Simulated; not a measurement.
# AlSnSiNH2 at 3 levels of theory: results, times and hardware

AlSnSiNH2 (SMILES [NH]1[Al]2[SnH]=[Si]12) has 6 atoms, and is taken here as neutral and with spin multiplicity 1. A run at the CCSD(T)/def2-SVP level (86 basis functions) took 21 s, on 1 thread of an AMD EPYC (Zen 3). Every run below took under a minute.

Neighbour distances include: Sn–Si 2.75 Å, Al–Sn 2.71 Å, Al–Si 2.65 Å, Si–N 1.73 Å. Single points, run with an electronic-structure code. Settings: core potential. Each one ran with 1 thread of an AMD EPYC (Zen 3).
- MP2 (def2-TZVPP, 193 functions; 15 frozen orbitals): 29 s; energy −800.55006 hartree, correlation energy −0.70154 hartree
- CCSD(T) (def2-SVP, 86 functions; 15 frozen orbitals): 21 s; energy −800.05469 hartree, correlation energy −0.46793 hartree

No ratio is drawn from the two times, since the runs differ in settings.

Another geometry was used too. Neighbour distances include: Sn–Si 2.73 Å, Al–Sn 2.57 Å, Al–Si 2.71 Å, Si–N 1.79 Å. Single point, run with an electronic-structure code. Settings: def2-SVP (86 functions); no search from other starts; core potential. r²SCAN-D4 took 6.9 s on 1 thread of an AMD EPYC (Zen 3). Result: energy −801.96651 hartree, HOMO–LUMO gap 1.78 eV.

The CCSD(T)/def2-SVP run was launched with `dft run input.yaml --threads 1 --pin off --max-ram 2610MiB --events-out events.jsonl --progress --plain --runs-dir runs`.

Times are wall-clock times, each measured once on a shared host, where other jobs can slow it. The times of the program are those of a development build of December 2026. Unless noted, its times include a search for a lower state from other starts. Results belong to these settings; their convergence is not shown here.
